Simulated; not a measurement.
# Timings for LiMgBH2O: PBE, CCSD(T) and more

LiMgBH2O has 6 atoms, and is taken here as neutral and with spin multiplicity 1. A run at the CCSD(T)/def2-TZVPP level (141 basis functions) needed 21 s, on 2 threads of an Arm Neoverse V2. Every run below took under a minute.

Neighbour distances include: Mg–B 2.24 Å, Li–Mg 2.52 Å, B–O 1.21 Å, Mg–H 1.84 Å. Single points, computed with an electronic-structure code. Settings: def2-TZVPP (141 functions). Hardware for each run: 2 threads of an Arm Neoverse V2.
- PBE-D4: 1.1 s; energy −308.69654 hartree
- r²SCAN-D4: 2.4 s; energy −308.87983 hartree
- B3LYP-D4: 1.6 s; energy −309.01379 hartree
- PBE0-D4: 1.5 s; energy −308.72246 hartree, HOMO–LUMO gap 6.15 eV
- ωB97M-V: 6.0 s; energy −308.91397 hartree
- CCSD(T) (3 frozen orbitals): 21 s; energy −308.49814 hartree, correlation energy −0.63026 hartree

At the same numerical settings on the same kind of machine, r²SCAN-D4 took about 2.1 times as long as PBE-D4, ωB97M-V about 5.2 times and CCSD(T) about 18 times.

The CCSD(T) run was launched with `dft run in.yaml --threads 2 --pin off --events-out ev --progress --plain --max-ram 4352MiB`.

Times are wall-clock times, each measured once on a shared host, where other jobs can slow it. The times of the program are those of a development build of December 2026. Unless noted, its times include a search for a lower state from other starts. Results belong to these settings; their convergence is not shown here.
